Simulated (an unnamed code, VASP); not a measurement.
# Al12: results and run times by method

The system is a supercell of composition Al12. A relaxation of the atoms and part of the cell at the r²SCAN+rVV10 level (12 atoms, 24×24×4 k mesh) needed 2.6 min in the unnamed code, on 4 threads of an Intel Xeon Platinum 8259CL (Cascade Lake).

Starting cell: 12 atoms, edges of 2.819, 2.819 and 27.617 Å, angles of 90°, 90° and 120°, 15.83 Å³ per atom. Relaxation of the atoms and part of the cell, computed with the unnamed code. Further output: fields on a grid. Settings: plane waves to 500 eV with PAW (an earlier set); a 24×24×4 k mesh; no spin polarisation. r²SCAN+rVV10 took 2.6 min on 4 threads of an Intel Xeon Platinum 8259CL (Cascade Lake). Result: relaxed volume 15.86 Å³/atom, no gap.

Another structure of this composition: 12 atoms, edges of 2.839, 2.839 and 27.815 Å, angles of 90°, 90° and 120°, 16.18 Å³ per atom. Single point with forces, stress and fields on a grid, run with VASP 6.6.1. Settings: plane waves to 400 eV with PAW (Al); a 21×21×3 k mesh; no spin polarisation; PBEsol, with 1 MPI rank on an Intel Xeon. Result: no gap, pressure 0.0 GPa.

The r²SCAN+rVV10 run was launched with `dft run input.yaml --threads 4 --pin off --max-ram 10240MiB --backend cpu --events-out ev --progress --plain --runs-dir out`.

Times are wall-clock times, each measured once on a shared host, where other jobs can slow it. The unnamed code was a development build of December 2026, and later builds may differ in speed. The results hold for the settings shown, and need not be converged.
